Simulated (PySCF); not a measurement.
# How long does PBE0 take for C6H13FGe?

C6H13FGe (SMILES CC1(CF)C[CH2][GeH2][CH2]1) has 21 atoms, and is taken here as neutral and with spin multiplicity 1. An NMR calculation at the PBE0/pcSseg-1 level (225 basis functions) needed 1.8 min in PySCF, on 1 thread of an Intel Xeon at 2.5 GHz.

Neighbour distances include: Ge–C 1.97 to 1.98 Å, C–F 1.37 Å, C–C 1.53 to 1.54 Å, Ge–H 1.54 Å. NMR calculations, computed with PySCF 2.14.0 (with in-house routines). Settings: pcSseg-1 (225 functions); density fitting. Hardware for each run: 1 thread of an Intel Xeon at 2.5 GHz.
- B97-2: 2.0 min; mean C shielding 145.7 ppm, mean H shielding 29.37 ppm, HOMO–LUMO gap 8.76 eV
- PBE0 (continuum solvent, water): 1.8 min; mean C shielding 146.5 ppm, mean H shielding 29.20 ppm, HOMO–LUMO gap 9.03 eV

No cost ratio is given, since the runs differ in settings.

Each time is the wall time of a single run on a shared host, where other jobs can slow it. The results hold for the settings shown, and need not be converged.
